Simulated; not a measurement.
NaH2O at 6 levels of theory: results, times and hardware

NaH2O (SMILES O.[Na+]) has 4 atoms, and is taken here with a charge of +1 and with spin multiplicity 1. A run at the CCSD(T)/def2-TZVPPD level (109 basis functions) took 3.9 s, on 2 threads of an Arm Neoverse V1.

Neighbour distances: O–H 0.96 Å. No bond of normal length joins Na and H2O, which come within 3.32 Å. Single points, run with an electronic-structure code. Settings: def2-TZVPPD (109 functions). Each run used 2 threads of an Arm Neoverse V1.

Method     Energy (hartree)  Correlation energy (hartree)  HOMO–LUMO gap (eV)  Wall time  Notes
PBE-D4     −238.36963        –                             –                   0.70 s
r²SCAN-D4  −238.50216        –                             –                   1.5 s
B3LYP-D4   −238.58486        –                             –                   1.1 s
PBE0-D4    −238.38655        –                             7.18                0.90 s
ωB97M-V    −238.52594        –                             –                   3.7 s
CCSD(T)    −238.19760        −0.44265                      –                   3.9 s      2 frozen orbitals

With matching settings and hardware, ωB97M-V took about 2.4 times as long as r²SCAN-D4, and CCSD(T) about 2.6 times. No ratio to r²SCAN-D4 is drawn for PBE0-D4, because of a very short run.

The CCSD(T) run was launched with:
    dft run in.yaml --threads 2 --pin off --events-out ev --progress --plain --max-ram 5222MiB

Times are wall-clock times, each measured once on a host shared with other jobs, which makes it rough. The times of the program are those of a development build of December 2026. Unless noted, its times include a search for a lower state from other starts. Results belong to these settings; their convergence is not shown here.
